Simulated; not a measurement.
Timings for CH8Si3: HF and r²SCAN

CH8Si3 (SMILES C[Si][SiH2][SiH3]) has 12 atoms, and is taken here as neutral and with spin multiplicity 1. A run at the r²SCAN-D4/def2-SVP level (108 basis functions) needed 2.2 s, on 2 threads of an Arm Neoverse V2. Every run below took under ten seconds.

Neighbour distances: Si–Si 2.30 to 2.31 Å, Si–C 1.93 Å, Si–H 1.46 to 1.48 Å, C–H 1.09 Å. Single points, run with an electronic-structure code. Hardware for each run: 2 threads of an Arm Neoverse V2.

Method     Basis                     Energy (hartree)  Wall time  Notes
r²SCAN-D4  def2-SVP (108 functions)  −910.90823        2.2 s      no search from other starts
HF         STO-3G (40 functions)     −898.83202        0.16 s

No cost ratio is given, since the runs differ in settings.

The r²SCAN-D4/def2-SVP run was launched with:
    dft run input.yaml --threads 2 --pin off --max-ram 4350MiB --events-out events.jsonl --progress --plain --runs-dir runs

Times are wall-clock times, each measured once on a host shared with other jobs, which makes it rough. The program was a development build of December 2026, and later builds may differ in speed. Unless noted, its times include a search for a lower state from other starts. Results belong to these settings; their convergence is not shown here.
